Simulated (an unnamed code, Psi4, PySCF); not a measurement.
# C4H5N: results and run times by method

C4H5N (SMILES CC=CC#N) has 10 atoms, and is taken here as neutral and with spin multiplicity 3, which need not be its ground state. A run at the CCSD(T)/cc-pVDZ level (95 basis functions) needed 2.4 min in the unnamed code, on 1 thread of an Arm Neoverse V1.

Neighbour distances: C–N 1.15 Å, C–C 1.33 to 1.48 Å, C–H 1.09 Å. Single points, computed with the unnamed code. Settings: cc-pVDZ (95 functions); unrestricted. Each one ran with 1 thread of an Arm Neoverse V1.

| Method | Energy (hartree) | Correlation energy (hartree) | Wall time | Notes |
| --- | --- | --- | --- | --- |
| BLYP | −209.93029 | – | 12 s |  |
| PBE | −209.74770 | – | 11 s |  |
| r²SCAN | −209.90393 | – | 23 s |  |
| HF | −208.71614 | – | 8.1 s |  |
| B3LYP | −210.02297 | – | 16 s |  |
| HSE06 | −209.75880 | – | 19 s |  |
| PBE0 | −209.77047 | – | 16 s |  |
| B2PLYP | −209.79118 | – | 19 s | 5 frozen orbitals |
| MP2 | −209.33726 | −0.62113 | 7.8 s | 5 frozen orbitals |
| RPA@PBE | −209.71159 | −1.04942 | 20 s | 5 frozen orbitals |
| CCSD(T) | −209.42280 | −0.70667 | 2.4 min | 5 frozen orbitals |

No ratio to PBE is drawn for the higher levels, because of different settings or searches for a lower state. ⟨S²⟩ of the unrestricted determinant reaches 2.15, against 2.00 for a pure spin state. MP2 gives 88 % of the correlation energy of CCSD(T).

Another geometry was used too. Neighbour distances: C–N 1.15 Å, C–C 1.33 to 1.48 Å, C–H 1.08 to 1.09 Å. Single points, computed with Psi4 1.11. Settings: 6-31G* (80 functions); unrestricted.

| Method | Energy (hartree) | Correlation energy (hartree) | Dipole (D) | Notes |
| --- | --- | --- | --- | --- |
| PBE | −209.73078 | – | 3.60 |  |
| r²SCAN | −209.88247 | – | 3.79 | also forces |
| HF | −208.69837 | – | 3.88 | also forces |
| B3LYP | −210.00774 | – | 3.67 | also forces |
| B2PLYP | −209.76585 | – | – | 5 frozen orbitals; density fitting for correlation |
| MP2 | −209.29097 | −0.59260 | – | 5 frozen orbitals |
| MP3 | −209.32900 | −0.63063 | – | 5 frozen orbitals |
| CCSD(T) | −209.37254 | −0.67416 | – | 5 frozen orbitals |

⟨S²⟩ of the unrestricted determinant reaches 2.16, against 2.00 for a pure spin state. MP2 gives 88 % of the correlation energy of CCSD(T).

Another geometry was used too. Neighbour distances: C–N 1.15 Å, C–C 1.33 to 1.49 Å, C–H 1.08 to 1.09 Å. Single points, computed with PySCF 2.14.0. Settings: 6-31G* (80 functions); unrestricted.

| Method | Energy (hartree) | Correlation energy (hartree) | Dipole (D) | Notes |
| --- | --- | --- | --- | --- |
| PBE | −209.73166 | – | 3.48 |  |
| r²SCAN | −209.88416 | – | 3.68 |  |
| PBE0 | −209.75507 | – | 3.64 |  |
| B2PLYP | −209.76772 | – | – | 5 frozen orbitals |
| CCSD(T) | −209.37406 | −0.67277 | – | 5 frozen orbitals |

The CCSD(T)/cc-pVDZ run was launched with `dft run run.yaml --threads 1 --pin off --max-ram 3480MiB --events-out events.jsonl --progress --plain --runs-dir runs`.

Each time is the wall time of a single run on a host shared with other jobs, which makes it rough. The times of the unnamed code are those of a development build of December 2026. Unless noted, its times include a search for a lower state from other starts. The results hold for the settings shown, and need not be converged.
